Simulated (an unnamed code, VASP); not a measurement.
# The cost of calculations on NaSnBr3

The system is a crystal of composition NaSnBr3. A run at the HSE06 level (5 atoms, 2×2×2 k mesh) took 4.1 min in VASP, with 1 MPI rank on an Intel Xeon.

Cell: 5 atoms, space group Pm-3m, edges of 5.798 Å, angles of 90°, 38.98 Å³ per atom. Single points, computed with VASP 6.6.1. Settings: no spin polarisation.
- PBE (plane waves to 520 eV with PAW (Br, Na_pv, Sn_d); 4×4×4 mesh): 58 s with 1 MPI rank on an Intel Xeon (Emerald Rapids); gap 0.42 eV, pressure 0.5 GPa
- r²SCAN (plane waves to 550 eV with PAW (Br, Na_pv, Sn_d); 2×2×2 mesh): 86 s with 1 MPI rank on an Intel Xeon; gap 0.61 eV, pressure 1.6 GPa
- HSE06 (plane waves to 400 eV with PAW (Br, Na_pv, Sn_d); 2×2×2 mesh; also fields on a grid): 4.1 min with 1 MPI rank on an Intel Xeon; gap 1.00 eV, pressure 1.6 GPa

No ratio to PBE is drawn for r²SCAN or HSE06, since the runs differ in hardware and settings. The times of r²SCAN and HSE06 include a first step with PBE, which took 24 s and 14 s.

Starting cell: 5 atoms, space group Pm-3m, edges of 5.740 Å, angles of 90°, 37.83 Å³ per atom. Relaxation of cell and atoms, run with the unnamed code. Settings: plane waves to 500 eV with PAW; a 4×4×4 k mesh; no spin polarisation; r²SCAN+rVV10. Result: relaxed volume 38.21 Å³/atom, gap 0.46 eV.

Each step of the HSE06 run was launched with `mpirun -np 1 vasp_std > vasp.out`.

Times are wall-clock times, each measured once on a host shared with other jobs, which makes it rough. Gaps are read on the k mesh, which can miss the band edges. Results belong to these settings; their convergence is not shown here.
